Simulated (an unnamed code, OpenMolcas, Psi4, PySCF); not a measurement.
# GeSiH5Cl at 15 levels of theory: results, times and hardware

GeSiH5Cl (SMILES [SiH3][GeH2][Cl]) has 8 atoms, and is taken here as neutral and with spin multiplicity 1. A run at the CCSD(T)/def2-SVP level (93 basis functions) needed 9.6 s in the unnamed code, on 1 thread of an AMD EPYC 9R45 (Zen 5).

Neighbour distances: Ge–Cl 2.17 Å, Ge–Si 2.38 Å, Ge–H 1.54 Å, Si–H 1.48 to 1.49 Å. Single points, computed with the unnamed code. Settings: def2-SVP (93 functions). Each run used 1 thread of an AMD EPYC 9R45 (Zen 5).

| Method | Energy (hartree) | Correlation energy (hartree) | HOMO–LUMO gap (eV) | Wall time | Notes |
| --- | --- | --- | --- | --- | --- |
| PBE | −2828.56432 | – | 5.47 | 3.0 s |  |
| SVWN5 | −2823.39111 | – | 5.32 | 1.9 s |  |
| r²SCAN | −2829.17309 | – | 6.03 | 6.3 s |  |
| HF | −2826.24774 | – | 13.77 | 1.4 s |  |
| B3LYP | −2829.31787 | – | 7.15 | 3.9 s |  |
| PBE0 | −2828.69575 | – | 7.58 | 3.6 s |  |
| ωB97M-V | −2829.05707 | – | 11.58 | 28 s |  |
| PBE-QIDH | −2828.16023 | – | – | 5.1 s | 19 frozen orbitals |
| MP2 | −2826.71438 | −0.46664 | – | 1.8 s | 19 frozen orbitals |
| RPA@PBE0 | −2826.93641 | −0.71164 | – | 6.3 s | 19 frozen orbitals |
| CCSD(T) | −2826.76919 | −0.52145 | – | 9.6 s | 19 frozen orbitals |

On like hardware and at like settings, PBE-QIDH took about 1.7 times as long as PBE, MP2 about 0.59 times and RPA@PBE0 about 2.1 times. A ratio under one can come from fewer iterations or a quieter host. No ratio to PBE is drawn for CCSD(T), since the runs differ in settings. MP2 gives 89 % of the correlation energy of CCSD(T).

The geometry is the same as above. Single points, computed with Psi4 1.11. Settings: def2-SVP (93 functions).

| Method | Energy (hartree) | Correlation energy (hartree) | HOMO–LUMO gap (eV) | Dipole (D) | Hardware | Notes |
| --- | --- | --- | --- | --- | --- | --- |
| BLYP | −2829.25960 | – | 5.46 | 1.82 | 1 thread, AMD EPYC 7R43 (Zen 3) |  |
| r²SCAN | −2829.17278 | – | 6.02 | 2.06 | 1 thread, AMD EPYC 7R43 (Zen 3) |  |
| HF | −2826.24774 | – | 13.77 | 2.34 | 1 thread, Intel Xeon Platinum 8259CL (Cascade Lake) | also forces |
| ωB97M-V | −2829.05708 | – | 11.58 | 2.08 | 1 thread, AMD EPYC 7R43 (Zen 3) |  |
| DSD-PBEP86 | −2827.76103 | – | – | – | 1 thread, Intel Xeon 6975P-C (Granite Rapids) | 19 frozen orbitals; density fitting for correlation |
| MP2 | −2826.71438 | −0.46664 | – | – | 1 thread, Intel Xeon Platinum 8259CL (Cascade Lake) | 19 frozen orbitals |
| MP3 | −2826.74324 | −0.49550 | – | – | 1 thread, Intel Xeon 6975P-C (Granite Rapids) | 19 frozen orbitals |
| CCSD(T) | −2826.76919 | −0.52145 | – | – | 1 thread, AMD EPYC 7R43 (Zen 3) | 19 frozen orbitals |

MP2 gives 89 % of the correlation energy of CCSD(T).

The geometry is the same as above. Single points, computed with OpenMolcas 26.06. Settings: def2-SVP (93 functions). Hardware for each run: 1 thread of an AMD EPYC 7R43 (Zen 3).

| Method | Energy (hartree) | Correlation energy (hartree) | HOMO–LUMO gap (eV) | Dipole (D) | Notes |
| --- | --- | --- | --- | --- | --- |
| PBE | −2828.56432 | – | 5.47 | 1.88 | also forces |
| r²SCAN | −2829.17297 | – | 6.02 | 2.06 | also forces |
| HF | −2826.24774 | – | 13.77 | 2.34 | also forces |
| B3LYP | −2829.31786 | – | 7.15 | 1.98 | also forces |
| B2PLYP | −2828.57083 | – | – | – | 19 frozen orbitals |
| MP2 | −2826.71438 | −0.46664 | – | – | 19 frozen orbitals |
| CCSD(T) | −2826.76919 | −0.52145 | – | – | 19 frozen orbitals |

MP2 gives 89 % of the correlation energy of CCSD(T).

The geometry is the same as above. Single points with forces, run with PySCF 2.14.0. Each one ran with 1 thread of an Intel Xeon at 2.5 GHz (Skylake/Cascade Lake).

| Method | Basis | Energy (hartree) | Correlation energy (hartree) | HOMO–LUMO gap (eV) | Dipole (D) | Notes |
| --- | --- | --- | --- | --- | --- | --- |
| SVWN5 | cc-pVTZ (181 functions) | −2823.97240 | – | 5.25 | 2.09 |  |
| HF | def2-SVP (93 functions) | −2826.24774 | – | 13.77 | 2.34 |  |
| PBE0 | def2-SVP (93 functions) | −2828.69576 | – | 7.58 | 2.06 |  |
| MP2 | pcseg-1 (88 functions) | −2826.75084 | −0.33306 | – | – | 19 frozen orbitals |

The CCSD(T)/def2-SVP (unnamed code) run was launched with `dft run in.yaml --threads 1 --pin off --max-ram 3480MiB --events-out events.jsonl --progress --plain --runs-dir runs`.

Times are wall-clock times, each measured once on a host shared with other jobs, which makes it rough. The unnamed code was a development build of December 2026, and later builds may differ in speed. Unless noted, its times include a search for a lower state from other starts. Results belong to these settings; their convergence is not shown here.
